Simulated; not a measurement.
# Ga2OF at 4 levels of theory: results, times and hardware

Ga2OF (SMILES [F][Ga][O][Ga]) has 4 atoms, and is taken here as neutral and with spin multiplicity 2. A run at the CCSD(T)/def2-SVP level (92 basis functions) took 28 s, on 2 threads of an Intel Xeon Platinum 8259CL (Cascade Lake). Every run below took under a minute.

Neighbour distances: Ga–F 1.79 Å, Ga–O 1.81 to 1.82 Å. Single points, run with an electronic-structure code. Settings: unrestricted. Hardware for each run: 2 threads of an Intel Xeon Platinum 8259CL (Cascade Lake).

| Method | Basis | Energy (hartree) | Correlation energy (hartree) | Dipole (D) | Wall time | Notes |
| --- | --- | --- | --- | --- | --- | --- |
| PBE0 | def2-TZVPD (188 functions) | −4024.25723 | – | 2.50 | 12 s | also forces |
| MP2 | def2-TZVPP (158 functions) | −4021.86084 | −0.88610 | – | 17 s | 20 frozen orbitals |
| CCSD(T) | def2-SVP (92 functions) | −4021.01458 | −0.76148 | – | 28 s | 20 frozen orbitals |

No ratio to PBE0/def2-TZVPD is drawn for MP2/def2-TZVPP or CCSD(T)/def2-SVP, since the runs differ in settings.

Another geometry was used too. Neighbour distances: Ga–F 1.85 Å, Ga–O 1.77 to 1.84 Å. Single point, run with an electronic-structure code. Settings: def2-SVP (92 functions); unrestricted; no search from other starts. r²SCAN-D4 took 2.6 s on 2 threads of an Intel Xeon Platinum 8259CL (Cascade Lake). Result: energy −4024.12839 hartree.

The CCSD(T)/def2-SVP run was launched with `dft run input.yaml --threads 2 --pin off --max-ram 4350MiB --events-out events.jsonl --progress --plain --runs-dir runs`.

Each time is the wall time of a single run on a shared host, where other jobs can slow it. The program was a development build of December 2026, and later builds may differ in speed. Unless noted, its times include a search for a lower state from other starts. The results hold for the settings shown, and need not be converged.
